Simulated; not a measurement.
# CaGa46O72 at 2 levels of theory: results, times and hardware

The system is a supercell of composition CaGa46O72 with a charge of −1 per cell. A run at the HSE06 level (119 atoms, 1×1×1 shifted k mesh) finished in 5.1 min, on one NVIDIA H100 GPU and 11 threads of an AMD EPYC 7R13 (Zen 3).

Cell: 119 atoms, edges of 12.277, 9.142 and 11.621 Å, angles of 90°, 103.7° and 90°, 10.65 Å³ per atom. Single points with forces, populations and analysis of states, computed with an electronic-structure code. Settings: a 1×1×1 shifted k mesh; spin-polarised; symmetry off. Each one ran with one NVIDIA H100 GPU and 11 threads of an AMD EPYC 7R13 (Zen 3).

| Method | Basis | Gap (eV) | Largest force (eV/Å) | Net moment (μB) | Wall time |
| --- | --- | --- | --- | --- | --- |
| r²SCAN | PAW, 500 eV | 0.07 | 0.257 | 3.00 | 32 s |
| HSE06 | PAW, 420 eV | 0.62 | 1.137 | 3.00 | 5.1 min |

No ratio is drawn from the two times, since the runs differ in settings.

The HSE06 run was launched with `dft run in.yaml --threads 11 --pin off --max-ram 161500MiB --runs-dir r --events-out ev --progress --plain --backend cuda --devices 0, --max-vram 75GiB`.

Each time is the wall time of a single run on a host shared with other jobs, which makes it rough. Other jobs may have used the GPU too. The program was a development build of December 2026, and later builds may differ in speed. With spin, its times can include a search for a lower state. Gaps lie between the cell's highest filled and lowest empty level on the k mesh. The results hold for the settings shown, and need not be converged.
